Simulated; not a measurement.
How long does r²SCAN take for C4H8S2?

C4H8S2 (SMILES SCC1CCS1) has 14 atoms, and is taken here as neutral and with spin multiplicity 1. A run at the r²SCAN-D4/def2-SVP level (132 basis functions) took 1.9 s, on 4 threads of an Arm Neoverse V1. Every run below took under ten seconds.

Neighbour distances: C–S 1.82 to 1.85 Å, C–C 1.51 to 1.53 Å, S–H 1.33 Å, C–H 1.09 Å. Single points, run with an electronic-structure code. Each one ran with 4 threads of an Arm Neoverse V1.

Method     Basis                     Energy (hartree)  Wall time  Notes
r²SCAN-D4  def2-SVP (132 functions)  −953.08506        1.9 s      no search from other starts
HF         STO-3G (46 functions)     −940.63012        0.18 s

No cost ratio is given, since the runs differ in settings.

The r²SCAN-D4/def2-SVP run was launched with:
    dft run input.yaml --threads 4 --pin off --max-ram 7830MiB --events-out events.jsonl --progress --plain --runs-dir runs

Times are wall-clock times, each measured once on a host shared with other jobs, which makes it rough. The program was a development build of December 2026, and later builds may differ in speed. Unless noted, its times include a search for a lower state from other starts. Results belong to these settings; their convergence is not shown here.
